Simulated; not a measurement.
# Timings for FeIr3: PBE, r²SCAN and more

The system is a crystal of composition FeIr3. A run at the r²SCAN level (8 atoms, 12×12×10 k mesh) finished in 90 s, on 4 threads of an AMD EPYC 9R45 (Zen 5). Every run below took under five minutes.

Cell: 8 atoms, space group P6_3/mmc, edges of 5.451, 5.451 and 4.321 Å, angles of 90°, 90° and 120°, 13.90 Å³ per atom. Single points with forces, stress, bands on a path, DOS, Bader charges and populations, run with an electronic-structure code. Settings: a 12×12×10 k mesh; spin-polarised. Hardware for each run: 4 threads of an AMD EPYC 9R45 (Zen 5).

| Method | Basis | Gap (eV) | Pressure (GPa) | Largest force (eV/Å) | Net moment (μB) | Wall time | Notes |
| --- | --- | --- | --- | --- | --- | --- | --- |
| PBE | PAW, 420 eV | none | 0.0 | 0.000 | 5.59 | 34 s | started from an earlier run |
| PBEsol | PAW, 420 eV | none | −10.8 | 0.003 | 5.48 | 51 s | also fields on a grid |
| r²SCAN | PAW, 500 eV | none | −2.8 | 0.161 | 6.60 | 90 s |  |

No ratio to PBE is drawn for r²SCAN, since the runs differ in settings.

The r²SCAN run was launched with `dft run input.yaml --threads 4 --pin off --max-ram 8192MiB --backend cpu --events-out ev --progress --plain --runs-dir out`.

Each time is the wall time of a single run on a shared host, where other jobs can slow it. The program was a development build of December 2026, and later builds may differ in speed. With spin, its times can include a search for a lower state. Some runs may not have reached the lowest state. The results hold for the settings shown, and need not be converged.
